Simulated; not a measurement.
The cost of calculations on BSiP

BSiP has 3 atoms, and is taken here with a charge of +1 and with spin multiplicity 2. A run at the CCSD(T)/def2-QZVPP level (197 basis functions) took 4.3 min, on 4 threads of an Arm Neoverse V2. Every run below took under five minutes.

Neighbour distances: Si–P 2.01 Å, B–Si 1.86 Å. Single points, run with an electronic-structure code. Settings: unrestricted.

Method     Basis                       Energy (hartree)  Correlation energy (hartree)  Wall time  Hardware                                            Notes
PBE        cc-pVDZ (50 functions)      −654.84819        –                             9.5 s      1 thread, Arm Neoverse V1
r²SCAN     cc-pVDZ (50 functions)      −655.11958        –                             32 s       1 thread, Arm Neoverse V1                           also forces
HF         cc-pVDZ (50 functions)      −653.91354        –                             3.8 s      1 thread, Arm Neoverse V1
B3LYP      cc-pVDZ (50 functions)      −655.21743        –                             16 s       1 thread, Arm Neoverse V1
CAM-B3LYP  cc-pVDZ (50 functions)      −655.15561        –                             15 s       1 thread, Arm Neoverse V1
ωB97X-V    cc-pVDZ (50 functions)      −655.04784        –                             43 s       1 thread, Arm Neoverse V1
B2PLYP     cc-pVDZ (50 functions)      −654.89524        –                             22 s       1 thread, Arm Neoverse V1                           11 frozen orbitals
MP2        cc-pVDZ (50 functions)      −654.09066        −0.17712                      4.7 s      1 thread, Arm Neoverse V1                           11 frozen orbitals
RPA@PBE    cc-pVDZ (50 functions)      −654.28013        −0.43534                      15 s       1 thread, Arm Neoverse V1                           11 frozen orbitals
CCSD(T)    cc-pVDZ (50 functions)      −654.15548        −0.24194                      29 s       1 thread, Arm Neoverse V1                           11 frozen orbitals; also forces
CCSD(T)    def2-TZVPP (115 functions)  −654.22247        −0.29100                      29 s       1 × NVIDIA H100 + 2 threads, AMD EPYC 7R13 (Zen 3)  11 frozen orbitals
CCSD(T)    def2-QZVPP (197 functions)  −654.25607        −0.30649                      4.3 min    4 threads, Arm Neoverse V2                          11 frozen orbitals

No ratio to PBE/cc-pVDZ is drawn for the higher levels, because of different hardware or settings or searches for a lower state. ⟨S²⟩ of the unrestricted determinant reaches 2.39, against 0.75 for a pure spin state. MP2/cc-pVDZ gives 73 % of the correlation energy of CCSD(T)/cc-pVDZ. The T1 diagnostic reaches 0.076, so coupled cluster is less dependable here than usual.

The CCSD(T)/def2-QZVPP run was launched with:
    dft run in.yaml --threads 4 --pin off --events-out ev --progress --plain --max-ram 9574MiB

Times are wall-clock times, each measured once on a host shared with other jobs, which makes it rough. Other jobs may have used the GPU too. The times of the program are those of a development build of December 2026. Unless noted, its times include a search for a lower state from other starts. Results belong to these settings; their convergence is not shown here.
